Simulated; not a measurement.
# CuGe64 at 2 levels of theory: results, times and hardware

The system is a supercell of composition CuGe64 with a charge of +1 per cell. A run at the HSE06 level (65 atoms, 1×1×1 shifted k mesh) finished in 68 s, on one NVIDIA H100 GPU and 4 threads of an AMD EPYC 7R13 (Zen 3). Every run below took under five minutes.

Cell: 65 atoms, edges of 11.351 Å, angles of 90°, 22.50 Å³ per atom. Single point with forces, populations, fields on a grid and analysis of states, computed with an electronic-structure code. Settings: plane waves to 420 eV with PAW; a 1×1×1 shifted k mesh; no spin polarisation; symmetry off. HSE06 took 68 s on one NVIDIA H100 GPU and 4 threads of an AMD EPYC 7R13 (Zen 3). Result: largest force 0.157 eV/Å.

At one k point in this cell, the results of HSE06 may be off.

Starting cell: 65 atoms, edges of 11.351 Å, angles of 90°, 22.50 Å³ per atom. Its atoms' positions may differ from those above. Relaxation of the atoms, run with an electronic-structure code. Further output: populations. Settings: plane waves to 420 eV with PAW; a 1×1×1 shifted k mesh; no spin polarisation; symmetry off. PBEsol took 4.8 s on one NVIDIA GB200 GPU and 8 threads of an Arm Neoverse V2. Result: gap 0.44 eV.

The HSE06 run was launched with `dft run in.yaml --threads 4 --pin off --max-ram 42750MiB --runs-dir r --events-out ev --progress --plain --backend cuda --devices 0, --max-vram 37GiB`.

Times are wall-clock times, each measured once on a shared host, where other jobs can slow it. Other jobs may have used the GPU too. The program was a development build of December 2026, and later builds may differ in speed. Gaps lie between the cell's highest filled and lowest empty level on the k mesh. The results hold for the settings shown, and need not be converged.
